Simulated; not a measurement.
# PdHg3O4 at 2 levels of theory: results, times and hardware

The system is a crystal of composition PdHg3O4. A relaxation of cell and atoms at the r²SCAN+rVV10 level (8 atoms, 8×8×8 k mesh) finished in 2.1 min, on 4 threads of an Arm Neoverse V1. Every run below took under ten minutes.

Starting cell: 8 atoms, space group R-3m, edges of 11.765 Å, angles of 15.9°, 13.40 Å³ per atom. Relaxation of cell and atoms, computed with an electronic-structure code. Settings: plane waves to 500 eV with PAW; an 8×8×8 k mesh; no spin polarisation. r²SCAN+rVV10 took 2.1 min on 4 threads of an Arm Neoverse V1. Result: relaxed volume 13.40 Å³/atom, no gap.

Starting cell: 8 atoms, space group P1, edges of 11.851, 11.966 and 11.902 Å, angles of 15.8°, 15.7° and 15.9°, 13.66 Å³ per atom. Relaxation of cell and atoms, computed with an electronic-structure code. Settings: plane waves to 420 eV with PAW; a 6×6×6 k mesh; no spin polarisation. PBEsol took 6.6 min on 4 threads of an Arm Neoverse V1. Result: relaxed volume 15.15 Å³/atom, gap 0.50 eV.

The r²SCAN+rVV10 run was launched with `dft run input.yaml --threads 4 --pin off --max-ram 4608MiB --backend cpu --events-out ev --progress --plain --runs-dir out`.

Each time is the wall time of a single run on a host shared with other jobs, which makes it rough. The program was a development build of December 2026, and later builds may differ in speed. Gaps are read on the k mesh, which can miss the band edges. The results hold for the settings shown, and need not be converged.
